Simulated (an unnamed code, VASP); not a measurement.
# What r²SCAN cost for CuCdCl3

The system is a crystal of composition CuCdCl3. A relaxation of cell and atoms at the r²SCAN+rVV10 level (10 atoms, 4×4×4 k mesh) needed 96 s in the unnamed code, on 4 threads of an Arm Neoverse V1.

Starting cell: 10 atoms, space group R-3, edges of 7.285 Å, angles of 53.3°, 23.03 Å³ per atom. Relaxation of cell and atoms, computed with the unnamed code. Further output: fields on a grid. Settings: plane waves to 500 eV with PAW; a 4×4×4 k mesh; no spin polarisation. r²SCAN+rVV10 took 96 s on 4 threads of an Arm Neoverse V1. Result: relaxed volume 22.09 Å³/atom, gap 1.92 eV.

The cell is the same as at the start above. Single point with forces and stress, run with VASP 6.6.1. Settings: plane waves to 600 eV with PAW (Cd, Cl, Cu); a 4×4×4 k mesh; no spin polarisation. PBEsol result: gap 1.54 eV, pressure 0.3 GPa, largest force 0.035 eV/Å.

The r²SCAN+rVV10 run was launched with `dft run input.yaml --threads 4 --pin off --max-ram 4608MiB --backend cpu --events-out ev --progress --plain --runs-dir out`.

Times are wall-clock times, each measured once on a shared host, where other jobs can slow it. The unnamed code was a development build of December 2026, and later builds may differ in speed. Gaps are read on the k mesh, which can miss the band edges. The results hold for the settings shown, and need not be converged.
